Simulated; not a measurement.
# The cost of calculations on C2H8BO2

C2H8BO2 (SMILES C[OH+]B(C)O) has 13 atoms, and is taken here with a charge of +1 and with spin multiplicity 3, which need not be its ground state. A run at the PBE0/def2-SVPD level (170 basis functions) needed 18 s, on 2 threads of an Arm Neoverse V2. Every run below took under a minute.

Neighbour distances include: C–O 1.47 Å, B–O 1.32 to 1.48 Å, B–C 1.55 Å, O–H 0.97 Å. Single point, run with an electronic-structure code. Settings: def2-SVPD (170 functions); unrestricted. PBE0 took 18 s on 2 threads of an Arm Neoverse V2. Result: energy −255.38933 hartree.

Another geometry was used too. Neighbour distances include: C–O 1.45 Å, B–O 1.31 to 1.45 Å, B–C 1.57 Å, O–H 0.96 to 0.97 Å. Single point, computed with an electronic-structure code. Settings: def2-SVP (110 functions); unrestricted; no search from other starts. r²SCAN-D4 took 3.9 s on 2 threads of an Arm Neoverse V2. Result: energy −255.52553 hartree.

The PBE0/def2-SVPD run was launched with `dft run input.yaml --threads 2 --pin off --max-ram 4350MiB --events-out events.jsonl --progress --plain --runs-dir runs`.

Each time is the wall time of a single run on a host shared with other jobs, which makes it rough. The program was a development build of December 2026, and later builds may differ in speed. Unless noted, its times include a search for a lower state from other starts. Results belong to these settings; their convergence is not shown here.
